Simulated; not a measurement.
C2H2F6Ge: results and run times by method

C2H2F6Ge has 11 atoms, and is taken here with a charge of +1 and with spin multiplicity 2. A run at the PBE0-D4/def2-TZVP level (308 basis functions) needed 20 s, on 4 threads of an Arm Neoverse V2. Every run below took under a minute.

Neighbour distances: Ge–C 1.99 Å, C–F 1.34 to 1.35 Å, Ge–H 1.53 Å. Single points, run with an electronic-structure code. Settings: def2-TZVP (308 functions); unrestricted; no search from other starts. Hardware for each run: 4 threads of an Arm Neoverse V2.

Method   Energy (hartree)  Wall time  Notes
PBE-D4   −2752.41587       6.5 s      started from an earlier run
B97M-V   −2752.75059       22 s       started from an earlier run
PBE0-D4  −2752.43773       20 s

No ratio to PBE-D4 is drawn for B97M-V or PBE0-D4, because of different settings or a start from an earlier run.

The PBE0-D4 run was launched with:
    dft run in.yaml --threads 4 --pin off --events-out ev --progress --plain --max-ram 4787MiB

Each time is the wall time of a single run on a shared host, where other jobs can slow it. The times of the program are those of a development build of December 2026. Results belong to these settings; their convergence is not shown here.
